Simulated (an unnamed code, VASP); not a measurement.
# Timings for ScPbBr5: PBEsol and r²SCAN

The system is a crystal of composition ScPbBr5. A relaxation of cell and atoms at the r²SCAN+rVV10 level (7 atoms, 6×6×4 k mesh) needed 55 s in the unnamed code, on 4 threads of an Arm Neoverse V2.

Starting cell: 7 atoms, space group P4/mmm, edges of 4.698, 4.698 and 8.193 Å, angles of 90°, 25.83 Å³ per atom. Relaxation of cell and atoms, run with the unnamed code. Settings: plane waves to 500 eV with PAW; a 6×6×4 k mesh; no spin polarisation. r²SCAN+rVV10 took 55 s on 4 threads of an Arm Neoverse V2. Result: relaxed volume 26.51 Å³/atom, gap 1.26 eV.

The cell is the same as at the start above. Single point with forces and stress, run with VASP 6.6.1. Settings: plane waves to 520 eV with PAW (Br, Pb_d, Sc_sv); a 4×4×2 k mesh; no spin polarisation; PBEsol. Result: gap 0.86 eV, pressure 0.1 GPa, largest force 0.014 eV/Å.

The r²SCAN+rVV10 run was launched with `dft run input.yaml --threads 4 --pin off --max-ram 4608MiB --backend cpu --events-out ev --progress --plain --runs-dir out`.

Each time is the wall time of a single run on a shared host, where other jobs can slow it. The times of the unnamed code are those of a development build of December 2026. Gaps are read on the k mesh, which can miss the band edges. The results hold for the settings shown, and need not be converged.
